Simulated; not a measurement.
# CH2FLiO: results and run times by method

CH2FLiO has 6 atoms, and is taken here as neutral and with spin multiplicity 1. A run at the CCSD(T)/def2-TZVPP level (140 basis functions) took 18 s, on 2 threads of an Arm Neoverse V1. Every run below took under a minute.

Neighbour distances include: C–O 1.25 Å, Li–F 1.71 Å, Li–O 1.82 Å, Li–C 2.22 Å. Single points, run with an electronic-structure code. Hardware for each run: 2 threads of an Arm Neoverse V1.

| Method | Basis | Energy (hartree) | Correlation energy (hartree) | HOMO–LUMO gap (eV) | Dipole (D) | Wall time | Notes |
| --- | --- | --- | --- | --- | --- | --- | --- |
| PBE0 | def2-TZVPD (152 functions) | −221.80178 | – | 6.76 | 2.60 | 2.2 s | also forces |
| CCSD(T) | def2-TZVPP (140 functions) | −221.66394 | −0.74194 | – | – | 18 s | 3 frozen orbitals |

No ratio is drawn from the two times, since the runs differ in settings.

Another geometry was used too. Neighbour distances include: C–O 1.22 Å, Li–F 1.62 Å, Li–O 1.84 Å, Li–C 2.28 Å. Single point, computed with an electronic-structure code. Settings: def2-SVP (61 functions); no search from other starts. r²SCAN-D4 took 0.93 s on 2 threads of an Arm Neoverse V1. Result: energy −221.66610 hartree.

The CCSD(T)/def2-TZVPP run was launched with `dft run input.yaml --threads 2 --pin off --max-ram 4350MiB --events-out events.jsonl --progress --plain --runs-dir runs`.

Times are wall-clock times, each measured once on a shared host, where other jobs can slow it. The program was a development build of December 2026, and later builds may differ in speed. Unless noted, its times include a search for a lower state from other starts. Results belong to these settings; their convergence is not shown here.
